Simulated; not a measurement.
The cost of calculations on CH6GaO

CH6GaO has 9 atoms, and is taken here as neutral and with spin multiplicity 2. A geometry optimisation at the r²SCAN/def2-SVP level (90 basis functions) needed 42 s, on 4 threads of an AMD EPYC 7R43 (Zen 3). Every run below took under a minute.

Neighbour distances at the start: Ga–O 1.80 Å, Ga–H 1.60 Å, O–H 0.97 Å, C–H 1.10 to 1.11 Å. No bond of normal length joins GaH2O and CH4, which come within 2.77 Å. Geometry optimisation, run with an electronic-structure code. Settings: def2-SVP (90 functions); unrestricted. r²SCAN took 42 s on 4 threads of an AMD EPYC 7R43 (Zen 3). Result: energy −2041.36330 hartree, dipole 1.55 D.

Neighbour distances at the start: Ga–O 1.83 Å, Ga–H 1.63 Å, O–H 0.97 Å, C–H 1.11 Å. No bond of normal length joins GaH2O and CH4, which come within 2.77 Å. Geometry optimisation, run with an electronic-structure code. Settings: def2-SVP (90 functions); unrestricted. PBE took 8.0 s on 2 threads of an Intel Xeon 6975P-C (Granite Rapids). Result: energy −2040.99576 hartree, dipole 1.50 D.

The r²SCAN run was launched with:
    dft run input.yaml --threads 4 --pin off --max-ram 5120MiB --backend cpu --events-out ev --progress --plain --runs-dir out

Times are wall-clock times, each measured once on a shared host, where other jobs can slow it. The program was a development build of December 2026, and later builds may differ in speed. Unless noted, its times include a search for a lower state from other starts. The results hold for the settings shown, and need not be converged.
